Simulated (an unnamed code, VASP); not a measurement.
# The cost of calculations on Rb2KRuF6

The system is a crystal of composition Rb2KRuF6. A run at the r²SCAN level (10 atoms, 7×7×7 k mesh) finished in 1.8 min in the unnamed code, on 1 thread of an Arm Neoverse V2, building on an earlier run.

Cell: 10 atoms, space group Fm-3m, edges of 6.205 Å, angles of 60°, 16.89 Å³ per atom. Single point with forces, stress, bands on a path, DOS, Bader charges, populations and fields on a grid, computed with the unnamed code. Settings: plane waves to 500 eV with PAW; a 7×7×7 k mesh; no spin polarisation; started from an earlier run. r²SCAN took 1.8 min on 1 thread of an Arm Neoverse V2. Result: no gap, pressure 3.6 GPa, largest force 0.376 eV/Å.

Another cell: 10 atoms, space group Fm-3m, edges of 6.446 Å, angles of 60°, 18.93 Å³ per atom. Single point with forces and stress, computed with VASP 6.6.1. Settings: plane waves to 600 eV with PAW (F, K_sv, Rb_sv, Ru_pv); a 5×5×5 k mesh; no spin polarisation; PBEsol. Result: no gap, pressure −3.2 GPa, largest force 0.407 eV/Å.

The r²SCAN run was launched with `dft run input.yaml --threads 1 --pin off --max-ram 2560MiB --backend cpu --events-out ev --progress --plain --runs-dir out`.

Each time is the wall time of a single run on a host shared with other jobs, which makes it rough. The unnamed code was a development build of December 2026, and later builds may differ in speed. Results belong to these settings; their convergence is not shown here.
